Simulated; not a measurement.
# What PBEsol and HSE06 cost for NbAl31P32

The system is a supercell of composition NbAl31P32. A run at the HSE06 level (64 atoms, 1×1×1 shifted k mesh) finished in 5.3 min, on 7 threads of an Arm Neoverse V2.

Starting cell: 64 atoms, edges of 10.940 Å, angles of 90°, 20.46 Å³ per atom. Relaxation of the atoms, run with an electronic-structure code. Further output: populations. Settings: plane waves to 420 eV with PAW; a 1×1×1 shifted k mesh; no spin polarisation; symmetry off. PBEsol took 31 s on 7 threads of an Arm Neoverse V2. Result: no gap.

Cell: 64 atoms, edges of 10.940 Å, angles of 90°, 20.46 Å³ per atom. Its atoms' positions may differ from those above. Single point with forces, populations and analysis of states, run with an electronic-structure code. Settings: plane waves to 420 eV with PAW; a 1×1×1 shifted k mesh; no spin polarisation; symmetry off. HSE06 took 5.3 min on 7 threads of an Arm Neoverse V2. Result: gap 0.96 eV, largest force 0.372 eV/Å.

The HSE06 run was launched with `dft run in.yaml --threads 7 --pin off --max-ram 13300MiB --runs-dir r --events-out ev --progress --plain`.

Times are wall-clock times, each measured once on a shared host, where other jobs can slow it. The program was a development build of December 2026, and later builds may differ in speed. Gaps lie between the cell's highest filled and lowest empty level on the k mesh. The 1×1×1 mesh is coarse, and a denser one would cost more. Results belong to these settings; their convergence is not shown here.
